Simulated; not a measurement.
# What PBEsol and HSE06 cost for Zr32N2O62

The system is a supercell of composition Zr32N2O62 with a charge of −1 per cell. A run at the HSE06 level (96 atoms, 1×1×1 shifted k mesh) took 67 s, on one NVIDIA GB200 GPU and 8 threads of an Arm Neoverse V2. Every run below took under five minutes.

Cell: 96 atoms, edges of 10.256, 10.423 and 10.590 Å, angles of 90°, 99.6° and 90°, 11.63 Å³ per atom. Single point with forces, populations and analysis of states, run with an electronic-structure code. Settings: plane waves to 420 eV with PAW; a 1×1×1 shifted k mesh; spin-polarised; symmetry off. HSE06 took 67 s on one NVIDIA GB200 GPU and 8 threads of an Arm Neoverse V2. Result: gap 2.16 eV, largest force 0.287 eV/Å, net moment 1.00 μB.

Starting cell: 96 atoms, edges of 10.256, 10.423 and 10.590 Å, angles of 90°, 99.6° and 90°, 11.63 Å³ per atom. Its atoms' positions may differ from those above. Relaxation of the atoms, computed with an electronic-structure code. Further output: populations. Settings: plane waves to 420 eV with PAW; a 1×1×1 shifted k mesh; spin-polarised; symmetry off. PBEsol took 9.6 s on one NVIDIA GB200 GPU and 8 threads of an Arm Neoverse V2. Result: gap 0.73 eV, net moment 1.00 μB.

The HSE06 run was launched with `dft run in.yaml --threads 8 --pin off --max-ram 118750MiB --runs-dir r --events-out ev --progress --plain --backend cuda --devices 0, --max-vram 170GiB`.

Times are wall-clock times, each measured once on a host shared with other jobs, which makes it rough. Other jobs may have used the GPU too. The times of the program are those of a development build of December 2026. With spin, its times can include a search for a lower state. Gaps lie between the cell's highest filled and lowest empty level on the k mesh. The results hold for the settings shown, and need not be converged.
